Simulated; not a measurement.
What PBE and HSE06 cost for Ba8Zr8PO23

The system is a supercell of composition Ba8Zr8PO23. A run at the HSE06 level (40 atoms, 1×1×1 shifted k mesh) needed 68 s, on one NVIDIA H100 GPU and 2 threads of an AMD EPYC 7R13 (Zen 3). Every run below took under five minutes.

Cell: 40 atoms, edges of 8.362 Å, angles of 90°, 14.62 Å³ per atom. Single points with forces, populations and analysis of states, run with an electronic-structure code. Settings: a 1×1×1 shifted k mesh; spin-polarised; symmetry off.

Method  Basis        Gap (eV)  Largest force (eV/Å)  Net moment (μB)  Wall time  Hardware
PBE     PAW, 420 eV  0.55      0.110                 1.00             54 s       2 threads, AMD EPYC 7R13 (Zen 3)
r²SCAN  PAW, 500 eV  0.97      0.163                 1.00             1.7 min    2 threads, AMD EPYC 7R13 (Zen 3)
HSE06   PAW, 420 eV  1.65      0.363                 1.00             68 s       1 × NVIDIA H100 + 2 threads, AMD EPYC 7R13 (Zen 3)
PBE0    PAW, 420 eV  2.41      0.368                 1.00             34 s       1 × NVIDIA H100 + 2 threads, AMD EPYC 7R13 (Zen 3)

No ratio to PBE is drawn for r²SCAN, HSE06 or PBE0, since the runs differ in hardware or settings. From PBE to HSE06 the gap goes from 0.55 to 1.65 eV.

The HSE06 run was launched with:
    dft run in.yaml --threads 2 --pin off --max-ram 30400MiB --runs-dir r --events-out ev --progress --plain --backend cuda --devices 0, --max-vram 18GiB

Each time is the wall time of a single run on a host shared with other jobs, which makes it rough. Other jobs may have used the GPU too. The program was a development build of December 2026, and later builds may differ in speed. With spin, its times can include a search for a lower state. Gaps lie between the cell's highest filled and lowest empty level on the k mesh. The 1×1×1 mesh is coarse, and a denser one would cost more. The results hold for the settings shown, and need not be converged.
